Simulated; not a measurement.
C5H8Cl2PTi at 7 levels of theory: results, times and hardware

C5H8Cl2PTi has 17 atoms, and is taken here as neutral and with spin multiplicity 2. A run at the MP2/def2-SVP level (195 basis functions) took 15 s, on 4 threads of an Arm Neoverse V1, building on an earlier run. Every run below took under five minutes.

Neighbour distances include: Ti–Cl 2.27 to 2.28 Å, Ti–P 2.52 Å, Ti–C 2.28 to 2.40 Å, C–C 1.42 to 1.43 Å. Single points, run with an electronic-structure code. Settings: unrestricted; no search from other starts. Each one ran with 4 threads of an Arm Neoverse V1.

Method      Basis                      Energy (hartree)  Correlation energy (hartree)  Dipole (D)  Wall time  Notes
PBE-D4      def2-TZVP (359 functions)  −2305.85123       –                             –           23 s       started from an earlier run
r²SCAN-D4   def2-TZVP (359 functions)  −2306.62730       –                             4.76        50 s       started from an earlier run; also forces
HF          STO-3G (78 functions)      −2277.78458       –                             –           2.0 s
BHLYP-D4    def2-TZVP (359 functions)  −2306.70339       –                             –           3.4 min    started from an earlier run
PBE0-D4     def2-TZVP (359 functions)  −2305.99307       –                             –           90 s       started from an earlier run
r²SCAN0-D4  def2-TZVP (359 functions)  −2306.56702       –                             –           3.8 min    started from an earlier run
MP2         def2-SVP (195 functions)   −2303.00965       −1.33404                      –           15 s       25 frozen orbitals; started from an earlier run

No ratio to PBE-D4/def2-TZVP is drawn for the higher levels, because of different settings or a start from an earlier run.

The MP2/def2-SVP run was launched with:
    dft run in.yaml --threads 4 --pin off --events-out ev --progress --plain --max-ram 6963MiB

Times are wall-clock times, each measured once on a host shared with other jobs, which makes it rough. The times of the program are those of a development build of December 2026. Results belong to these settings; their convergence is not shown here.
